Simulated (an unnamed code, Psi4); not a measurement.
# C3H2O3: results and run times by method

C3H2O3 has 8 atoms, and is taken here with a charge of +1 and with spin multiplicity 2.

Neighbour distances: C–O 1.18 to 1.37 Å, C–C 1.32 Å, C–H 1.08 Å. Single points, computed with Psi4 1.11. Settings: 6-31G* (88 functions); unrestricted.

| Method | Energy (hartree) | Correlation energy (hartree) | Wall time | Hardware | Notes |
| --- | --- | --- | --- | --- | --- |
| PBE | −340.45610 | – | 20 s | 1 thread, Intel Xeon 6975P-C (Granite Rapids) |  |
| M06-L | −340.78067 | – | 61 s | 1 thread, Intel Xeon Platinum 8488C (Sapphire Rapids) | also forces |
| TPSS | −340.87149 | – | 75 s | 1 thread, Intel Xeon Platinum 8488C (Sapphire Rapids) | also forces |
| HF | −339.00454 | – | 12 s | 1 thread, Intel Xeon Platinum 8259CL (Cascade Lake) | also forces |
| B3LYP | −340.80856 | – | 31 s | 1 thread, Intel Xeon Platinum 8488C (Sapphire Rapids) | also forces |
| PBE0 | −340.44688 | – | 33 s | 1 thread, Intel Xeon Platinum 8488C (Sapphire Rapids) | also forces |
| ωB97M-V | −340.71814 | – | 2.7 min | 1 thread, Intel Xeon Platinum 8488C (Sapphire Rapids) |  |
| B2PLYP | −340.49968 | – | 26 s | 1 thread, Intel Xeon Platinum 8488C (Sapphire Rapids) | 6 frozen orbitals; density fitting for correlation |
| MP2 | −339.86333 | −0.85879 | 11 s | 1 thread, Intel Xeon Platinum 8259CL (Cascade Lake) | 6 frozen orbitals |
| MP3 | −339.86893 | −0.86438 | 20 s | 1 thread, AMD EPYC 7R43 (Zen 3) | 6 frozen orbitals |
| CCSD | −339.88934 | −0.88480 | 1.8 min | 1 thread, AMD EPYC 7R43 (Zen 3) | 6 frozen orbitals |

At the same numerical settings on the same kind of machine, PBE0 took about 0.54 times as long as M06-L. A ratio under one can come from fewer iterations or a quieter host. No ratio to M06-L is drawn for some of the others, since the runs differ in hardware or settings. MP2 gives 97 % of the correlation energy of CCSD.

Another geometry was used too. Neighbour distances: C–O 1.18 to 1.37 Å, C–C 1.32 Å, C–H 1.07 Å. Single points, run with the unnamed code. Settings: unrestricted. Hardware for each run: 4 threads of an Intel Xeon Platinum 8488C (Sapphire Rapids).

| Method | Basis | Energy (hartree) | Correlation energy (hartree) | Notes |
| --- | --- | --- | --- | --- |
| PBE-D4 | def2-TZVPP | −340.60526 | – |  |
| r²SCAN-D4 | def2-TZVPP | −340.79465 | – |  |
| PBE0-D4 | def2-TZVPP | −340.59221 | – |  |
| B2PLYP | def2-TZVPP | −340.71779 | – | 6 frozen orbitals |
| MP2 | def2-QZVPP (396 functions) | −340.34696 | −1.18253 | 6 frozen orbitals |
| CCSD(T) | def2-TZVPP | −340.31917 | −1.16949 | 6 frozen orbitals |

No ratio to PBE-D4/def2-TZVPP is drawn for the higher levels, because of different settings or searches for a lower state.

The MP2/def2-QZVPP run was launched with `dft run input.yaml --threads 4 --pin off --max-ram 10240MiB --backend cpu --events-out ev --progress --plain --runs-dir out`.

Each time is the wall time of a single run on a shared host, where other jobs can slow it. The results hold for the settings shown, and need not be converged.
